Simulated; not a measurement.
FeN3H9Br3 at 7 levels of theory: results, times and hardware

FeN3H9Br3 has 16 atoms, and is taken here as neutral and with spin multiplicity 4, which need not be its ground state. A run at the MP2/def2-TZVP level (336 basis functions) finished in 1.8 min, on 4 threads of an Intel Xeon 6975P-C (Granite Rapids), building on an earlier run. Every run below took under five minutes.

Neighbour distances: Fe–Br 2.39 to 2.57 Å, Fe–N 2.02 to 2.12 Å, N–H 1.02 to 1.03 Å. Single points, run with an electronic-structure code. Settings: unrestricted; no search from other starts; started from an earlier run. Each one ran with 4 threads of an Intel Xeon 6975P-C (Granite Rapids).

Method      Basis                      Energy (hartree)  Correlation energy (hartree)  Wall time  Notes
PBE-D4      def2-TZVP (336 functions)  −9154.57494       –                             9.0 s
B97M-V      def2-TZVP (336 functions)  −9154.44996       –                             38 s
r²SCAN-D4   def2-TZVP (336 functions)  −9156.01223       –                             41 s
HF          STO-3G (96 functions)      −9049.65555       –                             4.2 s
PBE0-D4     def2-TZVP (336 functions)  −9154.84577       –                             2.2 min
r²SCANh-D4  def2-TZVP (336 functions)  −9155.97809       –                             2.1 min
MP2         def2-TZVP (336 functions)  −9150.48825       −1.99602                      1.8 min    35 frozen orbitals

No ratio to PBE-D4/def2-TZVP is drawn for the higher levels, because of a start from an earlier run. ⟨S²⟩ of the unrestricted determinant reaches 4.62, against 3.75 for a pure spin state.

The MP2/def2-TZVP run was launched with:
    dft run in.yaml --threads 4 --pin off --events-out ev --progress --plain --max-ram 9574MiB

Times are wall-clock times, each measured once on a host shared with other jobs, which makes it rough. The times of the program are those of a development build of December 2026. Results belong to these settings; their convergence is not shown here.
